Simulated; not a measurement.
# What r²SCAN and CCSD(T) cost for C8H4

C8H4 (SMILES C#CC=C(C#C)C#C) has 12 atoms, and is taken here as neutral and with spin multiplicity 1. A run at the CCSD(T)/def2-SVP level (132 basis functions) needed 15 s, on 4 threads of an Arm Neoverse V2.

Neighbour distances: C–C 1.23 to 1.43 Å, C–H 1.08 to 1.10 Å. Single points, run with an electronic-structure code. Each one ran with 4 threads of an Arm Neoverse V2.

| Method | Basis | Energy (hartree) | Correlation energy (hartree) | Wall time | Notes |
| --- | --- | --- | --- | --- | --- |
| MP2 | def2-TZVPP (304 functions) | −306.36753 | −1.21511 | 5.7 s | 8 frozen orbitals |
| CCSD(T) | def2-SVP (132 functions) | −305.91308 | −1.09848 | 15 s | 8 frozen orbitals |

No ratio is drawn from the two times, since the runs differ in settings.

Another geometry was used too. Neighbour distances: C–C 1.20 to 1.42 Å, C–H 1.05 to 1.08 Å. Single point, computed with an electronic-structure code. Settings: def2-SVP (132 functions); no search from other starts. r²SCAN-D4 took 1.4 s on 4 threads of an Arm Neoverse V2. Result: energy −306.60443 hartree.

The CCSD(T)/def2-SVP run was launched with `dft run input.yaml --threads 4 --pin off --max-ram 7830MiB --events-out events.jsonl --progress --plain --runs-dir runs`.

Times are wall-clock times, each measured once on a host shared with other jobs, which makes it rough. The times of the program are those of a development build of December 2026. Unless noted, its times include a search for a lower state from other starts. The results hold for the settings shown, and need not be converged.
